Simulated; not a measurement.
# What PBE and HSE06 cost for TlInSe2

The system is a crystal of composition TlInSe2. A run at the HSE06 level (8 atoms, 4×4×4 k mesh) took 4.2 min, on one NVIDIA H100 GPU and 2 threads of an AMD EPYC 7R13 (Zen 3). Every run below took under five minutes.

Cell: 8 atoms, space group I4_1/amd, edges of 7.251 Å, angles of 129°, 129° and 75°, 28.02 Å³ per atom. Single points with forces, stress and bands on a path, computed with an electronic-structure code. Settings: no spin polarisation.

| Method | Basis | k mesh | Gap (eV) | Pressure (GPa) | Largest force (eV/Å) | Wall time | Hardware |
| --- | --- | --- | --- | --- | --- | --- | --- |
| PBE | PAW, 420 eV | 6×6×6 | none | 1.3 | 0.250 | 18 s | 2 threads, AMD EPYC 7R13 (Zen 3) |
| r²SCAN | PAW, 500 eV | 6×6×6 | none | 0.0 | 0.001 | 24 s | 2 threads, AMD EPYC 7R13 (Zen 3) |
| HSE06 | PAW, 420 eV | 4×4×4 | none | 0.1 | 0.195 | 4.2 min | 1 × NVIDIA H100 + 2 threads, AMD EPYC 7R13 (Zen 3) |

No ratio to PBE is drawn for r²SCAN or HSE06, since the runs differ in hardware or settings.

Starting cell: 8 atoms, space group I4_1/amd, edges of 7.309 Å, angles of 129.3°, 129.3° and 74.6°, 28.50 Å³ per atom. Relaxation of cell and atoms, run with an electronic-structure code. Settings: plane waves to 500 eV with PAW; a 6×6×6 k mesh; no spin polarisation. r²SCAN took 1.8 min on 2 threads of an AMD EPYC 7R13 (Zen 3). Result: relaxed volume 28.02 Å³/atom, no gap.

The r²SCAN (relaxation) run was launched with `dft run input.yaml --threads 2 --pin off --max-ram 20275MiB --backend cpu --events-out ev --progress --plain --runs-dir out`.

Times are wall-clock times, each measured once on a host shared with other jobs, which makes it rough. Other jobs may have used the GPU too. The times of the program are those of a development build of December 2026. Results belong to these settings; their convergence is not shown here.
